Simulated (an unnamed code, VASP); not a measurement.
# Timings for Ta6S: PBE and r²SCAN

The system is a periodic cell of composition Ta6S. A run at the r²SCAN level (14 atoms, 4×3×3 shifted k mesh) finished in 23 min in VASP, with 1 MPI rank on an Intel Xeon.

Starting cell: 14 atoms, space group P-1, edges of 5.243, 7.501 and 7.513 Å, angles of 113.8°, 98.4° and 109.2°, 17.26 Å³ per atom. Relaxation of cell and atoms, computed with the unnamed code. Settings: plane waves to 420 eV with PAW; a 4×4×4 k mesh; no spin polarisation; PBE. Result: relaxed volume 17.68 Å³/atom, no gap.

Another cell: 14 atoms, space group P-1, edges of 5.310, 7.610 and 7.597 Å, angles of 113.8°, 109.2° and 98.4°, 17.93 Å³ per atom. Single point with forces, stress and fields on a grid, computed with VASP 6.6.1. Settings: plane waves to 550 eV with PAW (S, Ta_pv); a 4×3×3 shifted k mesh; no spin polarisation. r²SCAN took 23 min with 1 MPI rank on an Intel Xeon. Result: no gap, pressure −4.9 GPa, largest force 0.411 eV/Å.

The time of r²SCAN includes a first step with PBE, which took 6.2 min.

Each step of the r²SCAN run was launched with `mpirun -np 1 vasp_std > vasp.out`.

Times are wall-clock times, each measured once on a shared host, where other jobs can slow it. The unnamed code was a development build of December 2026. The results hold for the settings shown, and need not be converged.
